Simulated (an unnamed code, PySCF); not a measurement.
# The cost of calculations on NbNH2SCl2

NbNH2SCl2 (SMILES [NH2][Nb](=[S])([Cl])[Cl]) has 7 atoms, and is taken here as neutral and with spin multiplicity 3, which need not be its ground state. A run at the CCSD(T)/def2-SVP level (109 basis functions) finished in 13 min in the unnamed code, on 1 thread of an Arm Neoverse V1.

Neighbour distances: Nb–Cl 2.29 Å, Nb–S 2.12 Å, Nb–N 1.93 Å, N–H 1.01 Å. Single points, computed with the unnamed code. Settings: def2-SVP (109 functions); unrestricted; core potential. Each one ran with 1 thread of an Arm Neoverse V1.

| Method | Energy (hartree) | Correlation energy (hartree) | Wall time | Notes |
| --- | --- | --- | --- | --- |
| PBE | −1430.59632 | – | 2.2 min |  |
| SVWN5 | −1426.30174 | – | 2.0 min |  |
| HF | −1428.18912 | – | 59 s |  |
| MP2 | −1429.02139 | −0.83226 | 81 s | 16 frozen orbitals |
| CCSD(T) | −1429.08969 | −0.90056 | 13 min | 16 frozen orbitals |

No ratio to PBE is drawn for MP2 or CCSD(T), because of different settings or searches for a lower state. MP2 gives 92 % of the correlation energy of CCSD(T).

The geometry is the same as above. Single points, run with PySCF 2.14.0. Settings: def2-SVP (109 functions); unrestricted; core potential. Each run used 1 thread of an Arm Neoverse V1.

| Method | Energy (hartree) | Dipole (D) | Notes |
| --- | --- | --- | --- |
| M06-L | −1431.21160 | 3.00 |  |
| PBE0 | −1430.66551 | 2.88 |  |
| B2PLYP | −1430.55848 | – | 16 frozen orbitals |

The CCSD(T) run was launched with `dft run molecule.yaml --threads 1 --pin off --max-ram 2610MiB --events-out events.jsonl --progress --plain --runs-dir runs`.

Each time is the wall time of a single run on a host shared with other jobs, which makes it rough. The times of the unnamed code are those of a development build of December 2026. Unless noted, its times include a search for a lower state from other starts. Results belong to these settings; their convergence is not shown here.
